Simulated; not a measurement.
# Zn26S27: results and run times by method

The system is a supercell of composition Zn26S27 with a charge of −1 per cell. A run at the HSE06 level (53 atoms, 1×1×1 shifted k mesh) finished in 1.8 min, on one NVIDIA H100 GPU and 4 threads of an AMD EPYC 7R13 (Zen 3). Every run below took under five minutes.

Cell: 53 atoms, edges of 11.548 Å, angles of 60°, 20.54 Å³ per atom. Single points with forces, run with an electronic-structure code. Settings: spin-polarised; total moment held. Hardware for each run: one NVIDIA H100 GPU and 4 threads of an AMD EPYC 7R13 (Zen 3).

| Method | Basis | k mesh | Gap (eV) | Largest force (eV/Å) | Net moment (μB) | Wall time |
| --- | --- | --- | --- | --- | --- | --- |
| PBE | PAW (an earlier set), 420 eV | 2×2×2 shifted | none | 0.084 | 1.00 | 8.0 s |
| r²SCAN | PAW (an earlier set), 500 eV | 1×1×1 shifted | none | 0.198 | 1.00 | 10 s |
| HSE06 | PAW (an earlier set), 420 eV | 1×1×1 shifted | – | 0.154 | – | 1.8 min |

No ratio to PBE is drawn for r²SCAN or HSE06, since the runs differ in settings. At one k point in this cell, the results of HSE06 may be off.

Times are wall-clock times, each measured once on a shared host, where other jobs can slow it. Other jobs may have used the GPU too. The program was a development build of December 2026, and later builds may differ in speed. With spin, its times can include a search for a lower state. The 1×1×1 mesh is coarse, and a denser one would cost more. The results hold for the settings shown, and need not be converged.
